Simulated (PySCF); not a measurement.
# How long does B3LYP take for C6H10O2S?

C6H10O2S (SMILES CC(=O)OC1CCSC1) has 19 atoms, and is taken here as neutral and with spin multiplicity 1. A run at the B3LYP/def2-SVP level (180 basis functions) needed 14 s in PySCF, on 1 thread of an Arm Neoverse V2. Every run below took under a minute.

Neighbour distances: C–S 1.82 to 1.83 Å, C–O 1.20 to 1.43 Å, C–C 1.50 to 1.53 Å, C–H 1.09 to 1.10 Å. NMR calculation, run with PySCF 2.14.0 (with in-house routines). Settings: pcSseg-1 (210 functions); density fitting; continuum solvent, methanol. ωB97X-D took 43 s on 1 thread of an Arm Neoverse V2. Result: mean C shielding 122.3 ppm, mean H shielding 29.02 ppm, HOMO–LUMO gap 10.49 eV.

The geometry is the same as above. Single point, computed with PySCF 2.14.0 (with in-house routines). Settings: def2-SVP (180 functions); density fitting; continuum solvent, methanol. B3LYP took 14 s on 1 thread of an Arm Neoverse V2. Result: energy −782.93025 hartree, HOMO–LUMO gap 6.17 eV, dipole 2.16 D.

Each time is the wall time of a single run on a host shared with other jobs, which makes it rough. Results belong to these settings; their convergence is not shown here.
